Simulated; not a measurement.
# Timings for GeSiH5Cl: PBE, CCSD(T) and more

GeSiH5Cl has 8 atoms, and is taken here as neutral and with spin multiplicity 1. A run at the CCSD(T)/def2-TZVPP level (202 basis functions) finished in 48 s, on 4 threads of an Arm Neoverse V2.

Neighbour distances: Ge–Cl 2.17 Å, Ge–Si 2.39 Å, Ge–H 1.54 Å, Si–H 1.48 to 1.49 Å. The geometry need not be a minimum. Single points, run with an electronic-structure code. Hardware for each run: 4 threads of an Arm Neoverse V2.

| Method | Basis | Energy (hartree) | Correlation energy (hartree) | HOMO–LUMO gap (eV) | Wall time | Notes |
| --- | --- | --- | --- | --- | --- | --- |
| BLYP-D4 | def2-TZVPP (202 functions) | −2829.80886 | – | – | 1.4 s |  |
| PBE-D4 | def2-TZVPP (202 functions) | −2829.09913 | – | – | 1.4 s |  |
| B97M-V | def2-TZVPP (202 functions) | −2829.18020 | – | – | 6.5 s |  |
| r²SCAN-D4 | def2-TZVPP (202 functions) | −2829.69208 | – | – | 3.4 s |  |
| HF | STO-3G (41 functions) | −2794.92696 | – | – | 0.10 s |  |
| B3LYP-D4 | def2-TZVPP (202 functions) | −2829.85842 | – | – | 2.1 s |  |
| PBE0-D4 | def2-TZVPP (202 functions) | −2829.22519 | – | 7.29 | 2.5 s |  |
| ωB97M-V | def2-TZVPP (202 functions) | −2829.58075 | – | – | 7.0 s |  |
| B2PLYP | def2-TZVPP (202 functions) | −2829.13296 | – | – | 3.6 s | 19 frozen orbitals |
| MP2 | def2-QZVPP (379 functions) | −2827.70796 | −0.86937 | – | 11 s | 19 frozen orbitals |
| RPA@PBE | def2-TZVPP (202 functions) | −2827.71599 | −0.99953 | – | 3.2 s | 19 frozen orbitals |
| CCSD(T) | def2-TZVPP (202 functions) | −2827.42218 | −0.64758 | – | 48 s | 19 frozen orbitals |

On like hardware and at like settings, B2PLYP/def2-TZVPP took about 2.7 times as long as PBE-D4/def2-TZVPP, RPA@PBE/def2-TZVPP about 2.3 times and CCSD(T)/def2-TZVPP about 36 times. No ratio to PBE-D4/def2-TZVPP is drawn for MP2/def2-QZVPP, since the runs differ in settings.

The CCSD(T)/def2-TZVPP run was launched with `dft run in.yaml --threads 4 --pin off --events-out ev --progress --plain --max-ram 9574MiB`.

Times are wall-clock times, each measured once on a host shared with other jobs, which makes it rough. The times of the program are those of a development build of December 2026. Unless noted, its times include a search for a lower state from other starts. Results belong to these settings; their convergence is not shown here.
